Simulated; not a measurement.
Cs8Ca8F23 at 2 levels of theory: results, times and hardware

The system is a supercell of composition Cs8Ca8F23 with a charge of +1 per cell. A run at the HSE06 level (39 atoms, 1×1×1 shifted k mesh) finished in 12 s, on one NVIDIA GB300 GPU and 8 threads of an Arm Neoverse V2. Every run below took under a minute.

Cell: 39 atoms, edges of 8.989 Å, angles of 90°, 18.62 Å³ per atom. Single point with forces, populations and analysis of states, run with an electronic-structure code. Settings: plane waves to 420 eV with PAW; a 1×1×1 shifted k mesh; no spin polarisation; symmetry off. HSE06 took 12 s on one NVIDIA GB300 GPU and 8 threads of an Arm Neoverse V2. Result: gap 8.16 eV, largest force 0.063 eV/Å.

Starting cell: 39 atoms, edges of 8.989 Å, angles of 90°, 18.62 Å³ per atom. Its atoms' positions may differ from those above. Relaxation of the atoms, computed with an electronic-structure code. Further output: populations. Settings: plane waves to 420 eV with PAW; a 1×1×1 shifted k mesh; no spin polarisation; symmetry off. PBEsol took 3.7 s on one NVIDIA GB300 GPU and 8 threads of an Arm Neoverse V2. Result: gap 6.32 eV.

The HSE06 run was launched with:
    dft run in.yaml --threads 8 --pin off --max-ram 118750MiB --runs-dir r --events-out ev --progress --plain --backend cuda --devices 0,

Each time is the wall time of a single run on a shared host, where other jobs can slow it. Other jobs may have used the GPU too. The times of the program are those of a development build of December 2026. Gaps lie between the cell's highest filled and lowest empty level on the k mesh. The 1×1×1 mesh is coarse, and a denser one would cost more. The results hold for the settings shown, and need not be converged.
